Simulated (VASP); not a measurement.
# Timings for Nb2NF2: PBE and r²SCAN

The system is a slab of composition Nb2NF2. A run at the r²SCAN level (5 atoms, 15×15×1 k mesh) took 19 min in VASP, with 1 MPI rank on an AMD EPYC (Zen 5).

Cell: 5 atoms, edges of 2.951, 2.951 and 35.068 Å, angles of 90°, 90° and 120°. Single points with forces and stress, run with VASP 6.6.1. Settings: a 15×15×1 k mesh; no spin polarisation.
- PBE-D3(BJ) (plane waves to 520 eV with PAW (F, N, Nb_sv)): 7.1 min with 1 MPI rank on an AMD EPYC (Zen 4); no gap, largest force 0.024 eV/Å
- r²SCAN (plane waves to 580 eV with PAW (F, N, Nb_sv)): 19 min with 1 MPI rank on an AMD EPYC (Zen 5); no gap, largest force 0.514 eV/Å

No ratio is drawn from the two times, since the runs differ in hardware and settings. The time of r²SCAN includes a first step with PBE, which took 5.5 min.

Each step of the r²SCAN run was launched with `mpirun -np 1 vasp_std > vasp.out`.

Times are wall-clock times, each measured once on a host shared with other jobs, which makes it rough. Results belong to these settings; their convergence is not shown here.
